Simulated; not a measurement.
# The cost of calculations on C3H4OS

C3H4OS (SMILES C#CSCO) has 9 atoms, and is taken here as neutral and with spin multiplicity 3, which need not be its ground state. A run at the RPA@HF/def2-mTZVPP level (128 basis functions) finished in 24 s, on 2 threads of an Arm Neoverse V2.

Neighbour distances include: C–S 1.67 to 1.83 Å, C–O 1.38 Å, C–C 1.20 Å, O–H 0.96 Å. Single points, computed with an electronic-structure code. Settings: unrestricted. Each one ran with 2 threads of an Arm Neoverse V2.

| Method | Basis | Energy (hartree) | Correlation energy (hartree) | Wall time | Notes |
| --- | --- | --- | --- | --- | --- |
| PBE0-DH | 6-31++G** (118 functions) | −589.46861 | – | 21 s | 9 frozen orbitals |
| RPA@HF | def2-mTZVPP (128 functions) | −588.96552 | −0.82237 | 24 s | 9 frozen orbitals |

No ratio is drawn from the two times, since the runs differ in settings.

The RPA@HF/def2-mTZVPP run was launched with `dft run in.yaml --threads 2 --pin off --events-out ev --progress --plain --max-ram 4352MiB`.

Times are wall-clock times, each measured once on a host shared with other jobs, which makes it rough. The program was a development build of December 2026, and later builds may differ in speed. Unless noted, its times include a search for a lower state from other starts. The results hold for the settings shown, and need not be converged.
